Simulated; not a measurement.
# Sr3O3 at 12 levels of theory: results, times and hardware

Sr3O3 has 6 atoms, and is taken here as neutral and with spin multiplicity 1. A run at the CCSD(T)/def2-SVP level (111 basis functions) finished in 21 s, on 4 threads of an Arm Neoverse V2, building on an earlier run. Every run below took under a minute.

Neighbour distances: Sr–Sr 3.38 to 4.24 Å, Sr–O 2.11 to 2.47 Å. Single points, computed with an electronic-structure code. Settings: no search from other starts; core potential; started from an earlier run. Each one ran with 4 threads of an Arm Neoverse V2.

| Method | Basis | Energy (hartree) | Correlation energy (hartree) | HOMO–LUMO gap (eV) | Dipole (D) | Wall time | Notes |
| --- | --- | --- | --- | --- | --- | --- | --- |
| LDA | def2-TZVP (192 functions) | −316.25420 | – | 1.66 | – | 1.2 s |  |
| PBE-D4 | def2-TZVP (192 functions) | −317.91350 | – | 1.49 | – | 2.1 s |  |
| B97M-V | def2-TZVP (192 functions) | −318.09450 | – | 1.57 | – | 9.0 s |  |
| r²SCAN-D4 | def2-TZVP (192 functions) | −318.06682 | – | 1.93 | – | 4.6 s |  |
| HF | def2-TZVP (192 functions) | −315.88307 | – | 7.25 | – | 1.4 s |  |
| CAM-B3LYP-D4 | def2-TZVP (192 functions) | −317.96302 | – | 4.88 | – | 3.5 s |  |
| PBE0-D4 | def2-TZVP (192 functions) | −317.85583 | – | 3.12 | 8.43 | 3.8 s | also forces |
| r²SCANh-D4 | def2-TZVP (192 functions) | −318.01747 | – | 2.54 | – | 5.0 s |  |
| PBE-QIDH | def2-TZVP (192 functions) | −317.65032 | – | – | – | 5.5 s | 3 frozen orbitals |
| MP2 | def2-TZVP (192 functions) | −317.18031 | −1.29722 | – | – | 2.4 s | 3 frozen orbitals |
| RPA@PBE | def2-TZVP (192 functions) | −317.66920 | −1.88016 | – | – | 5.5 s | 3 frozen orbitals |
| CCSD(T) | def2-SVP (111 functions) | −316.48371 | −0.90542 | – | – | 21 s | 3 frozen orbitals |

No ratio to PBE-D4/def2-TZVP is drawn for the higher levels, because of different settings or a start from an earlier run.

The CCSD(T)/def2-SVP run was launched with `dft run in.yaml --threads 4 --pin off --events-out ev --progress --plain --max-ram 3916MiB`.

Times are wall-clock times, each measured once on a host shared with other jobs, which makes it rough. The program was a development build of December 2026, and later builds may differ in speed. The results hold for the settings shown, and need not be converged.
